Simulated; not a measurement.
# How long does CCSD(T) take for C2H6Cl2HfSe2?

C2H6Cl2HfSe2 (SMILES C[Se][Hf]([Cl])([Cl])[Se]C) has 13 atoms, and is taken here as neutral and with spin multiplicity 1. A run at the CCSD(T)/def2-TZVPP level (382 basis functions) finished in 23 s, on one NVIDIA H100 GPU and 4 threads of an AMD EPYC 7R13 (Zen 3). Every run below took under a minute.

Neighbour distances: Hf–Se 2.54 Å, Hf–Cl 2.33 Å, C–Se 1.97 Å, C–H 1.09 Å. Single points, run with an electronic-structure code. Settings: core potential. Each run used one NVIDIA H100 GPU and 4 threads of an AMD EPYC 7R13 (Zen 3).

| Method | Basis | Energy (hartree) | Correlation energy (hartree) | HOMO–LUMO gap (eV) | Dipole (D) | Wall time | Notes |
| --- | --- | --- | --- | --- | --- | --- | --- |
| LDA | def2-TZVPP (382 functions) | −5840.99141 | – | 2.72 | – | 8.0 s |  |
| BLYP-D4 | def2-TZVPP (382 functions) | −5851.69984 | – | 2.79 | – | 8.0 s |  |
| B97M-V | def2-TZVPP (382 functions) | −5850.57567 | – | 3.31 | – | 7.5 s |  |
| r²SCAN-D4 | def2-TZVPP (382 functions) | −5851.57684 | – | 3.22 | 2.02 | 11 s | also forces |
| BHLYP-D4 | def2-TZVPP (382 functions) | −5851.51585 | – | 6.57 | – | 5.5 s |  |
| HSE06-D4 | def2-TZVPP (382 functions) | −5850.69294 | – | 3.91 | – | 5.5 s |  |
| PBE0-D4 | def2-TZVPP (382 functions) | −5850.70869 | – | 4.67 | – | 4.9 s |  |
| PBE-QIDH | def2-TZVPP (382 functions) | −5849.80966 | – | – | – | 9.0 s | 30 frozen orbitals |
| MP2 | def2-QZVPP (693 functions) | −5848.16568 | −2.31934 | – | – | 9.5 s | 30 frozen orbitals |
| RPA@PBE | def2-TZVPP (382 functions) | −5848.12038 | −2.50667 | – | – | 4.8 s | 30 frozen orbitals |
| CCSD(T) | def2-TZVPP (382 functions) | −5847.44703 | −1.72447 | – | – | 23 s | 30 frozen orbitals |

No ratio to LDA/def2-TZVPP is drawn for the higher levels, because of different settings or a GPU on a shared host.

The CCSD(T)/def2-TZVPP run was launched with `dft run in.yaml --threads 4 --pin off --events-out ev --progress --plain --max-ram 66560MiB --backend cuda --devices 0, --max-vram 37GiB`.

Each time is the wall time of a single run on a host shared with other jobs, which makes it rough. Other jobs may have used the GPU too. The times of the program are those of a development build of December 2026. Unless noted, its times include a search for a lower state from other starts. Results belong to these settings; their convergence is not shown here.
